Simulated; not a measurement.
# Timings for C8H24Al2P2: PBE, MP2 and more

C8H24Al2P2 has 36 atoms, and is taken here as neutral and with spin multiplicity 1. A run at the MP2/def2-SVP level (304 basis functions) finished in 12 s, on 4 threads of an Intel Xeon 6975P-C (Granite Rapids), building on an earlier run. Every run below took under a minute.

Neighbour distances include: Al–P 2.47 to 2.48 Å, Al–C 1.99 Å, C–C 1.54 Å, P–H 1.43 Å. Single points, computed with an electronic-structure code. Settings: no search from other starts. Hardware for each run: 4 threads of an Intel Xeon 6975P-C (Granite Rapids).

| Method | Basis | Energy (hartree) | Correlation energy (hartree) | HOMO–LUMO gap (eV) | Wall time | Notes |
| --- | --- | --- | --- | --- | --- | --- |
| PBE-D4 | def2-SVP (304 functions) | −1485.31943 | – | 3.99 | 4.2 s | started from an earlier run |
| r²SCAN-D4 | def2-TZVP (540 functions) | −1486.79276 | – | 4.10 | 18 s | started from an earlier run |
| HF | 6-31G (172 functions) | −1481.98728 | – | 12.17 | 2.7 s |  |
| B3LYP-D4 | 6-31G (172 functions) | −1486.86724 | – | 6.11 | 4.2 s |  |
| PBE0-D4 | def2-SVP (304 functions) | −1485.50833 | – | 5.90 | 10 s | started from an earlier run |
| MP2 | def2-SVP (304 functions) | −1483.26125 | −1.55509 | – | 12 s | 28 frozen orbitals; started from an earlier run |

With matching settings and hardware, B3LYP-D4/6-31G took about 1.5 times as long as HF/6-31G. No ratio to HF/6-31G is drawn for PBE0-D4/def2-SVP or MP2/def2-SVP, since the runs differ in settings.

The MP2/def2-SVP run was launched with `dft run in.yaml --threads 4 --pin off --events-out ev --progress --plain --max-ram 6963MiB`.

Times are wall-clock times, each measured once on a host shared with other jobs, which makes it rough. The times of the program are those of a development build of December 2026. The results hold for the settings shown, and need not be converged.
